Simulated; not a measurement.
# How long does CCSD(T) take for CH3O?

CH3O has 5 atoms, and is taken here with a charge of +1 and with spin multiplicity 3, which need not be its ground state. A run at the CCSD(T)/def2-TZVPP level (104 basis functions) needed 17 s, on 1 thread of an Arm Neoverse V1. Every run below took under a minute.

Neighbour distances: C–O 1.42 Å, O–H 0.98 Å, C–H 1.09 Å. Single point, run with an electronic-structure code. Settings: def2-TZVPP (104 functions); unrestricted. CCSD(T) (2 frozen orbitals) took 17 s on 1 thread of an Arm Neoverse V1. Result: energy −114.47544 hartree, correlation energy −0.37066 hartree.

Another geometry was used too. Neighbour distances: C–O 1.29 Å, O–H 0.99 to 1.01 Å, C–H 1.10 Å. Single point, computed with an electronic-structure code. Settings: def2-SVP (43 functions); unrestricted; no search from other starts. r²SCAN-D4 took 1.3 s on 1 thread of an Arm Neoverse V1. Result: energy −114.47457 hartree.

The CCSD(T)/def2-TZVPP run was launched with `dft run input.yaml --threads 1 --pin off --max-ram 2610MiB --events-out events.jsonl --progress --plain --runs-dir runs`.

Each time is the wall time of a single run on a host shared with other jobs, which makes it rough. The program was a development build of December 2026, and later builds may differ in speed. Unless noted, its times include a search for a lower state from other starts. Results belong to these settings; their convergence is not shown here.
